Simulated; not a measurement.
# How long does PBE0 take for C4H13NSn?

C4H13NSn has 19 atoms, and is taken here with a charge of +1 and with spin multiplicity 2. A run at the PBE0-D4/def2-TZVP level (283 basis functions) needed 16 s, on 4 threads of an Arm Neoverse V1. Every run below took under a minute.

Neighbour distances include: Sn–N 2.04 Å, C–N 1.45 Å, C–C 1.52 to 1.53 Å, Sn–H 1.71 to 1.72 Å. Single points, computed with an electronic-structure code. Settings: def2-TZVP (283 functions); unrestricted; no search from other starts; core potential. Hardware for each run: 4 threads of an Arm Neoverse V1.
- PBE-D4 (started from an earlier run): 8.0 s; energy −428.77485 hartree
- revPBE-D4 (started from an earlier run): 8.0 s; energy −429.08718 hartree
- PBE0-D4: 16 s; energy −428.81878 hartree

No ratio to PBE-D4 is drawn for PBE0-D4, since the runs differ in settings.

The PBE0-D4 run was launched with `dft run in.yaml --threads 4 --pin off --events-out ev --progress --plain --max-ram 8704MiB`.

Each time is the wall time of a single run on a host shared with other jobs, which makes it rough. The times of the program are those of a development build of December 2026. Results belong to these settings; their convergence is not shown here.
